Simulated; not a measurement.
# How long does r²SCAN take for SiNH3F?

SiNH3F has 6 atoms, and is taken here with a charge of +1 and with spin multiplicity 1. A run at the r²SCAN-D4/def2-SVP level (61 basis functions) needed 0.68 s, on 1 thread of an Intel Xeon 6975P-C (Granite Rapids).

Neighbour distances: Si–N 1.67 Å, F–H 0.94 Å, N–H 1.02 Å. No bond of normal length joins HF and SiNH2, which come within 2.52 Å. Single points, computed with an electronic-structure code. Each run used 1 thread of an Intel Xeon 6975P-C (Granite Rapids).
- r²SCAN-D4 (def2-SVP, 61 functions; no search from other starts): 0.68 s; energy −445.29281 hartree, HOMO–LUMO gap 4.98 eV
- HF (STO-3G, 22 functions): 0.08 s; energy −438.92201 hartree

No ratio is drawn from the two times, since the runs differ in settings.

The r²SCAN-D4/def2-SVP run was launched with `dft run input.yaml --threads 1 --pin off --max-ram 2610MiB --events-out events.jsonl --progress --plain --runs-dir runs`.

Times are wall-clock times, each measured once on a shared host, where other jobs can slow it. The program was a development build of December 2026, and later builds may differ in speed. Unless noted, its times include a search for a lower state from other starts. The results hold for the settings shown, and need not be converged.
